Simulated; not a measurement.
# CrO3 at 8 levels of theory: results, times and hardware

CrO3 has 4 atoms, and is taken here with a charge of +1 and with spin multiplicity 6, which need not be its ground state. A run at the RPA@PBE/def2-TZVP level (138 basis functions) finished in 6.5 s, on 2 threads of an Arm Neoverse V1, building on an earlier run. Every run below took under a minute.

Neighbour distances: Cr–O 1.57 to 2.15 Å, O–O 1.20 Å. Single points, run with an electronic-structure code. Settings: def2-TZVP (138 functions); unrestricted; no search from other starts; started from an earlier run. Hardware for each run: 2 threads of an Arm Neoverse V1.

| Method | Energy (hartree) | Correlation energy (hartree) | Wall time | Notes |
| --- | --- | --- | --- | --- |
| PBE-D4 | −1269.37755 | – | 6.5 s |  |
| r²SCAN-D4 | −1269.68709 | – | 19 s |  |
| HF | −1267.59972 | – | 7.5 s |  |
| B3LYP-D4 | −1269.81984 | – | 13 s |  |
| CAM-B3LYP-D4 | −1269.77093 | – | 14 s |  |
| PBE0-D4 | −1269.34999 | – | 14 s |  |
| MP2 | −1268.55948 | −0.95975 | 6.0 s | 8 frozen orbitals |
| RPA@PBE | −1269.07864 | −1.65041 | 6.5 s | 8 frozen orbitals |

No ratio to PBE-D4 is drawn for the higher levels, because of a start from an earlier run. ⟨S²⟩ of the unrestricted determinant reaches 9.65, against 8.75 for a pure spin state.

The RPA@PBE run was launched with `dft run in.yaml --threads 2 --pin off --events-out ev --progress --plain --max-ram 4352MiB`.

Times are wall-clock times, each measured once on a host shared with other jobs, which makes it rough. The program was a development build of December 2026, and later builds may differ in speed. The results hold for the settings shown, and need not be converged.
